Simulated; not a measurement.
What PBE and CCSD(T) cost for C2H6S2Si

C2H6S2Si (SMILES C1[SiH2]SCS1) has 11 atoms, and is taken here as neutral and with spin multiplicity 1. A run at the CCSD(T)/def2-TZVPP level (272 basis functions) took 3.3 min, on 4 threads of an Arm Neoverse V1.

Neighbour distances include: Si–S 2.14 Å, C–S 1.79 to 1.83 Å, Si–C 1.88 Å, Si–H 1.48 to 1.49 Å. Single points, run with an electronic-structure code. Each run used 4 threads of an Arm Neoverse V1.

Method     Basis                       Energy (hartree)  Correlation energy (hartree)  HOMO–LUMO gap (eV)  Dipole (D)  Wall time  Notes
PBE-D4     def2-TZVPP (272 functions)  −1165.20333       –                             4.39                1.41        3.5 s      also forces
r²SCAN-D4  def2-TZVPP (272 functions)  −1165.66684       –                             4.85                1.47        7.0 s      also forces
PBE0-D4    def2-TZVPP (272 functions)  −1165.30920       –                             6.52                –           4.7 s
ωB97M-V    def2-TZVPP (272 functions)  −1165.68599       –                             10.47               1.39        16 s       also forces
ωB97X-V    def2-TZVPP (272 functions)  −1165.60662       –                             10.93               –           11 s
B2PLYP     def2-TZVPP (272 functions)  −1165.33979       –                             –                   –           8.0 s      17 frozen orbitals
MP2        def2-QZVPP (504 functions)  −1164.22192       −0.87505                      –                   –           32 s       17 frozen orbitals
CCSD(T)    def2-TZVPP (272 functions)  −1164.22365       −0.91181                      –                   –           3.3 min    17 frozen orbitals

On like hardware and at like settings, r²SCAN-D4/def2-TZVPP took about 2.0 times as long as PBE-D4/def2-TZVPP, and ωB97M-V/def2-TZVPP about 4.6 times. No ratio to PBE-D4/def2-TZVPP is drawn for the other higher levels, since the runs differ in settings.

The CCSD(T)/def2-TZVPP run was launched with:
    dft run in.yaml --threads 4 --pin off --events-out ev --progress --plain --max-ram 10444MiB

Times are wall-clock times, each measured once on a host shared with other jobs, which makes it rough. The times of the program are those of a development build of December 2026. Unless noted, its times include a search for a lower state from other starts. Results belong to these settings; their convergence is not shown here.
